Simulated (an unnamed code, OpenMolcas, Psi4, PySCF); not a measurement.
# What PBE and full CI cost for BeH2

BeH2 (SMILES [BeH2]) has 3 atoms, and is taken here as neutral and with spin multiplicity 1. A run at the full CI/cc-pVDZ level (24 basis functions) needed 4.8 s in the unnamed code, on 1 thread of an Arm Neoverse V1. Every run below took under ten seconds.

Neighbour distances: Be–H 1.28 Å. Single points, computed with the unnamed code. Each one ran with 1 thread of an Arm Neoverse V1.

| Method | Basis | Energy (hartree) | Correlation energy (hartree) | Wall time | Notes |
| --- | --- | --- | --- | --- | --- |
| PBE | cc-pVDZ (24 functions) | −15.85382 | – | 0.54 s |  |
| revPBE | cc-pVDZ (24 functions) | −15.89520 | – | 0.54 s |  |
| r²SCAN | cc-pVDZ (24 functions) | −15.88313 | – | 1.2 s |  |
| HF | cc-pVDZ (24 functions) | −15.76509 | – | 0.10 s |  |
| HSE06 | cc-pVDZ (24 functions) | −15.86397 | – | 0.70 s |  |
| PBE0 | cc-pVDZ (24 functions) | −15.86601 | – | 0.50 s |  |
| ωB97M-V | cc-pVDZ (24 functions) | −15.88165 | – | 5.4 s |  |
| B2PLYP | cc-pVDZ (24 functions) | −15.87737 | – | 0.70 s | no frozen orbitals |
| MP2 | cc-pVDZ (24 functions) | −15.81703 | −0.05193 | 0.10 s | no frozen orbitals |
| RPA@PBE | cc-pVDZ (24 functions) | −15.88832 | −0.12618 | 0.76 s | no frozen orbitals |
| CCSD(T) | cc-pVDZ (24 functions) | −15.83411 | −0.06901 | 0.20 s | no frozen orbitals |
| CCSDT | cc-pVDZ (24 functions) | −15.83426 | −0.06916 | 0.44 s | no frozen orbitals |
| CCSDT(Q) | cc-pVDZ (24 functions) | −15.83427 | −0.06917 | 0.60 s | no frozen orbitals |
| CCSDTQ | 3-21G (13 functions) | −15.71110 | −0.03961 | 0.86 s | no frozen orbitals |
| full CI | cc-pVDZ (24 functions) | −15.83427 | – | 4.8 s | no frozen orbitals |

At the same numerical settings on the same kind of machine, ωB97M-V/cc-pVDZ took about 4.6 times as long as r²SCAN/cc-pVDZ, and full CI/cc-pVDZ about 4.1 times. No ratio to r²SCAN/cc-pVDZ is drawn for the other higher levels, because of different settings or a very short run. CCSDT(Q)/cc-pVDZ lies 0.16 millihartree below CCSD(T)/cc-pVDZ.

The geometry is the same as above. Single points, computed with PySCF 2.14.0. Settings: def2-SVP (19 functions). Hardware for each run: 1 thread of an Arm Neoverse V1.

| Method | Energy (hartree) | Correlation energy (hartree) | HOMO–LUMO gap (eV) |
| --- | --- | --- | --- |
| PBE | −15.84136 | – | 6.00 |
| r²SCAN | −15.87015 | – | 6.83 |
| PBE0 | −15.85318 | – | 8.21 |
| B2PLYP | −15.86202 | – | – |
| MP2 | −15.79613 | −0.04461 | – |
| CISD | −15.80949 | −0.05797 | – |
| CCSD(T) | −15.81057 | −0.05904 | – |
| CCSDT(Q) | −15.81069 | −0.05916 | – |

No ratio to PBE is drawn for the higher levels, because of a very short run.

The geometry is the same as above. Single points, run with OpenMolcas 26.06. Settings: 6-31G* (18 functions). Each run used 1 thread of an Arm Neoverse V1.

| Method | Energy (hartree) | Correlation energy (hartree) | HOMO–LUMO gap (eV) |
| --- | --- | --- | --- |
| PBE | −15.85445 | – | 6.18 |
| r²SCAN | −15.88311 | – | 7.04 |
| HF | −15.76374 | – | 14.83 |
| PBE0 | −15.86609 | – | 8.44 |
| B2PLYP | −15.87308 | – | – |
| MP2 | −15.80212 | −0.03838 | – |
| CISD | −15.81394 | −0.05020 | – |
| CCSD(T) | −15.81500 | −0.05126 | – |

The geometry is the same as above. Single points, run with Psi4 1.11.

| Method | Basis | Energy (hartree) | Correlation energy (hartree) | HOMO–LUMO gap (eV) | Hardware | Notes |
| --- | --- | --- | --- | --- | --- | --- |
| HF | 3-21G (13 functions) | −15.67150 | – | 14.66 | 1 thread, Intel Xeon at 2.6 GHz (Ice Lake) |  |
| ωB97X | def2-TZVP (31 functions) | −15.90247 | – | 12.83 | 1 thread, Intel Xeon at 2.6 GHz (Ice Lake) |  |
| MP2 | 3-21G (13 functions) | −15.70217 | −0.02854 | – | 1 thread, Intel Xeon Platinum 8259CL (Cascade Lake) | no frozen orbitals; DKH3; Cholesky decomposition |
| CCSD(T) | 6-31+G* (22 functions) | −15.81599 | −0.05143 | – | 1 thread, Intel Xeon at 2.6 GHz (Ice Lake) | no frozen orbitals |

No ratio to HF/3-21G is drawn for ωB97X/def2-TZVP, MP2/3-21G or CCSD(T)/6-31+G*, since the runs differ in hardware or settings.

The full CI/cc-pVDZ run was launched with `dft run input.yaml --threads 1 --pin off --max-ram 2610MiB --events-out events.jsonl --progress --plain --runs-dir runs`.

Each time is the wall time of a single run on a shared host, where other jobs can slow it. The unnamed code was a development build of December 2026, and later builds may differ in speed. Unless noted, its times include a search for a lower state from other starts. The results hold for the settings shown, and need not be converged.
